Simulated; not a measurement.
# How long does CCSD(T) take for C3H7NSi2?

C3H7NSi2 has 13 atoms, and is taken here as neutral and with spin multiplicity 1. A run at the CCSD(T)/def2-TZVPP level (306 basis functions) took 4.2 min, on 4 threads of an Intel Xeon 6975P-C (Granite Rapids). Every run below took under five minutes.

Neighbour distances include: Si–N 1.80 Å, Si–C 1.82 Å, C–N 1.47 to 1.69 Å, C–C 1.36 to 1.40 Å. Single points, computed with an electronic-structure code. Hardware for each run: 4 threads of an Intel Xeon 6975P-C (Granite Rapids).

| Method | Basis | Energy (hartree) | Correlation energy (hartree) | HOMO–LUMO gap (eV) | Dipole (D) | Wall time | Notes |
| --- | --- | --- | --- | --- | --- | --- | --- |
| LDA | def2-TZVPP (306 functions) | −748.26465 | – | 1.82 | – | 1.3 s |  |
| revPBE-D4 | def2-TZVPP (306 functions) | −752.00392 | – | 1.96 | – | 1.8 s |  |
| B97M-V | def2-TZVPP (306 functions) | −751.98319 | – | 2.45 | – | 6.0 s |  |
| r²SCAN-D4 | def2-TZVPP (306 functions) | −751.97902 | – | 2.29 | 1.87 | 3.4 s | also forces |
| HSE06-D4 | def2-TZVPP (306 functions) | −751.65903 | – | 3.16 | – | 3.2 s |  |
| PBE0-D4 | def2-TZVPP (306 functions) | −751.68226 | – | 3.93 | – | 2.7 s |  |
| r²SCANh-D4 | def2-TZVPP (306 functions) | −751.96368 | – | 3.04 | – | 4.0 s |  |
| B2PLYP | def2-TZVPP (306 functions) | −751.73812 | – | – | – | 6.5 s | 14 frozen orbitals |
| MP2 | def2-QZVPP (578 functions) | −750.86699 | −1.00690 | – | – | 32 s | 14 frozen orbitals |
| RPA@PBE | def2-TZVPP (306 functions) | −751.33419 | −1.57726 | – | – | 6.0 s | 14 frozen orbitals |
| CCSD(T) | def2-TZVPP (306 functions) | −750.86815 | −1.03388 | – | – | 4.2 min | 14 frozen orbitals |

On like hardware and at like settings, B2PLYP/def2-TZVPP took about 5.0 times as long as LDA/def2-TZVPP, RPA@PBE/def2-TZVPP about 4.6 times and CCSD(T)/def2-TZVPP about 200 times. No ratio to LDA/def2-TZVPP is drawn for r²SCAN-D4/def2-TZVPP or MP2/def2-QZVPP, since the runs differ in settings.

Times are wall-clock times, each measured once on a shared host, where other jobs can slow it. The program was a development build of December 2026, and later builds may differ in speed. Unless noted, its times include a search for a lower state from other starts. Results belong to these settings; their convergence is not shown here.
